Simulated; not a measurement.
# What r²SCAN and CCSD(T) cost for C4H5BrClF

C4H5BrClF (SMILES C=CC(F)(Br)CCl) has 12 atoms, and is taken here as neutral and with spin multiplicity 1. A run at the CCSD(T)/def2-SVP level (145 basis functions) needed 19 s, on 4 threads of an Intel Xeon Platinum 8375C (Ice Lake). Every run below took under a minute.

Neighbour distances include: C–Br 1.99 Å, C–Cl 1.78 Å, C–F 1.35 Å, C–C 1.33 to 1.52 Å. Single points, run with an electronic-structure code. Each run used 4 threads of an Intel Xeon Platinum 8375C (Ice Lake).

| Method | Basis | Energy (hartree) | Correlation energy (hartree) | Wall time | Notes |
| --- | --- | --- | --- | --- | --- |
| MP2 | def2-TZVPP (315 functions) | −3287.19425 | −1.37278 | 7.5 s | 19 frozen orbitals |
| CCSD(T) | def2-SVP (145 functions) | −3286.22426 | −1.17577 | 19 s | 19 frozen orbitals |

No ratio is drawn from the two times, since the runs differ in settings.

Another geometry was used too. Neighbour distances include: C–Br 2.01 Å, C–Cl 1.79 Å, C–F 1.35 Å, C–C 1.32 to 1.52 Å. Single point, computed with an electronic-structure code. Settings: def2-SVP (145 functions); no search from other starts. r²SCAN-D4 took 1.2 s on 4 threads of an Intel Xeon Platinum 8375C (Ice Lake). Result: energy −3288.78784 hartree.

The CCSD(T)/def2-SVP run was launched with `dft run input.yaml --threads 4 --pin off --max-ram 7830MiB --events-out events.jsonl --progress --plain --runs-dir runs`.

Times are wall-clock times, each measured once on a shared host, where other jobs can slow it. The times of the program are those of a development build of December 2026. Unless noted, its times include a search for a lower state from other starts. The results hold for the settings shown, and need not be converged.
